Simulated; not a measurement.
The cost of calculations on SrMg3

The system is a crystal of composition SrMg3. A relaxation of cell and atoms at the r²SCAN level (8 atoms, 6×6×8 k mesh) needed 4.4 min, on 1 thread of an Arm Neoverse V2.

Starting cell: 8 atoms, space group P6_3/mmc, edges of 7.149, 7.149 and 5.386 Å, angles of 90°, 90° and 120°, 29.80 Å³ per atom. Relaxations of cell and atoms, run with an electronic-structure code. Settings: a 6×6×8 k mesh; no spin polarisation.

Method  Basis        Relaxed volume (Å³/atom)  Gap (eV)  Wall time  Hardware                                              Notes
PBE     PAW, 420 eV  30.14                     none      48 s       1 thread, Intel Xeon Platinum 8581C (Emerald Rapids)
r²SCAN  PAW, 500 eV  30.19                     none      4.4 min    1 thread, Arm Neoverse V2                             also fields on a grid

No ratio is drawn from the two times, since the runs differ in hardware and settings.

The r²SCAN run was launched with:
    dft run input.yaml --threads 1 --pin off --max-ram 3072MiB --backend cpu --events-out ev --progress --plain --runs-dir out

Times are wall-clock times, each measured once on a host shared with other jobs, which makes it rough. The program was a development build of December 2026, and later builds may differ in speed. Results belong to these settings; their convergence is not shown here.
